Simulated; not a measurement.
# How long does CCSD(T) take for SnAsNH8?

SnAsNH8 has 11 atoms, and is taken here as neutral and with spin multiplicity 1. A run at the CCSD(T)/def2-TZVPP level (241 basis functions) needed 2.6 min, on 8 threads of an Intel Xeon at 2.5 GHz.

Neighbour distances: Sn–N 2.04 Å, Sn–H 1.70 to 1.72 Å, As–H 1.52 Å, N–H 1.01 Å. No bond of normal length joins SnNH5 and AsH3, which come within 2.61 Å. The geometry need not be a minimum. Single points, computed with an electronic-structure code. Settings: core potential. Each one ran with 8 threads of an Intel Xeon at 2.5 GHz.

| Method | Basis | Energy (hartree) | Correlation energy (hartree) | HOMO–LUMO gap (eV) | Wall time | Notes |
| --- | --- | --- | --- | --- | --- | --- |
| BLYP-D4 | def2-TZVPP (241 functions) | −2509.69564 | – | – | 2.6 s |  |
| PBE-D4 | def2-TZVPP (241 functions) | −2509.30534 | – | – | 2.8 s |  |
| B97M-V | def2-TZVPP (241 functions) | −2509.31039 | – | – | 7.5 s |  |
| r²SCAN-D4 | def2-TZVPP (241 functions) | −2509.76065 | – | – | 4.5 s |  |
| B3LYP-D4 | def2-TZVPP (241 functions) | −2509.86408 | – | – | 4.4 s |  |
| PBE0-D4 | def2-TZVPP (241 functions) | −2509.39022 | – | 6.94 | 3.9 s |  |
| ωB97M-V | def2-TZVPP (241 functions) | −2509.49934 | – | – | 8.0 s |  |
| B2PLYP | def2-TZVPP (241 functions) | −2509.08663 | – | – | 7.0 s | 14 frozen orbitals |
| MP2 | def2-QZVPP (468 functions) | −2508.05971 | −1.36632 | – | 23 s | 14 frozen orbitals |
| RPA@PBE | def2-TZVPP (241 functions) | −2507.94394 | −1.35982 | – | 6.5 s | 14 frozen orbitals |
| CCSD(T) | def2-TZVPP (241 functions) | −2507.56030 | −0.91757 | – | 2.6 min | 14 frozen orbitals |

At the same numerical settings on the same kind of machine, B2PLYP/def2-TZVPP took about 2.5 times as long as PBE-D4/def2-TZVPP, RPA@PBE/def2-TZVPP about 2.3 times and CCSD(T)/def2-TZVPP about 56 times. No ratio to PBE-D4/def2-TZVPP is drawn for MP2/def2-QZVPP, since the runs differ in settings.

The CCSD(T)/def2-TZVPP run was launched with `dft run in.yaml --threads 8 --pin off --events-out ev --progress --plain --max-ram 19148MiB`.

Times are wall-clock times, each measured once on a host shared with other jobs, which makes it rough. The program was a development build of December 2026, and later builds may differ in speed. Unless noted, its times include a search for a lower state from other starts. Results belong to these settings; their convergence is not shown here.
